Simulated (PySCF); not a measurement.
Timings for LuNH6O3: BP86, B3LYP and more

LuNH6O3 has 11 atoms, and is taken here as neutral and with spin multiplicity 1. A run at the B3LYP level (119 basis functions) finished in 8.6 s in PySCF, on 2 threads of an Arm Neoverse V1, building on an earlier run. Every run below took under a minute.

Neighbour distances: Lu–O 2.02 Å, Lu–N 2.43 Å, O–H 0.96 Å, N–H 1.03 Å. Single points with forces, computed with PySCF 2.14.0. Settings: Lu lcecp-1-SVP with ECP60, O def2-SVP, H def2-SVP, N def2-SVP (119 functions); density fitting; 14 f electrons in the core, outside the multiplicity; started from an earlier run. Each run used 2 threads of an Arm Neoverse V1.

Method  Energy (hartree)  HOMO–LUMO gap (eV)  Dipole (D)  Wall time
BP86    −324.10186        4.64                4.17        8.0 s
M06-L   −324.01439        5.59                4.05        15 s
r²SCAN  −323.91736        5.40                4.18        15 s
B3LYP   −324.06708        6.24                4.19        8.6 s

No ratio to BP86 is drawn for M06-L, r²SCAN or B3LYP, because of a start from an earlier run.

The B3LYP run was launched with:
    OMP_NUM_THREADS=2 python run.py

Times are wall-clock times, each measured once on a shared host, where other jobs can slow it. Results belong to these settings; their convergence is not shown here.
